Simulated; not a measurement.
How long does CCSD(T) take for C7H6F2?

C7H6F2 (SMILES CC1=C(F)C2C3C2C13F) has 15 atoms, and is taken here as neutral and with spin multiplicity 1. A run at the CCSD(T)/def2-SVP level (156 basis functions) took 63 s, on 4 threads of an Arm Neoverse V1. Every run below took under five minutes.

Neighbour distances: C–F 1.33 to 1.35 Å, C–C 1.34 to 1.52 Å, C–H 1.09 to 1.10 Å. Single points, run with an electronic-structure code. Hardware for each run: 4 threads of an Arm Neoverse V1.

Method   Basis                       Energy (hartree)  Correlation energy (hartree)  Wall time  Notes
MP2      def2-TZVPP (363 functions)  −469.10063        −1.61176                      13 s       9 frozen orbitals
CCSD(T)  def2-SVP (156 functions)    −468.33393        −1.38433                      63 s       9 frozen orbitals

No cost ratio is given, since the runs differ in settings.

Another geometry was used too. Neighbour distances: C–F 1.34 to 1.35 Å, C–C 1.33 to 1.52 Å, C–H 1.07 to 1.09 Å. Single point, run with an electronic-structure code. Settings: def2-SVP (156 functions); no search from other starts. r²SCAN-D4 took 2.5 s on 4 threads of an Arm Neoverse V1. Result: energy −469.32355 hartree.

The CCSD(T)/def2-SVP run was launched with:
    dft run input.yaml --threads 4 --pin off --max-ram 7830MiB --events-out events.jsonl --progress --plain --runs-dir runs

Each time is the wall time of a single run on a shared host, where other jobs can slow it. The times of the program are those of a development build of December 2026. Unless noted, its times include a search for a lower state from other starts. Results belong to these settings; their convergence is not shown here.
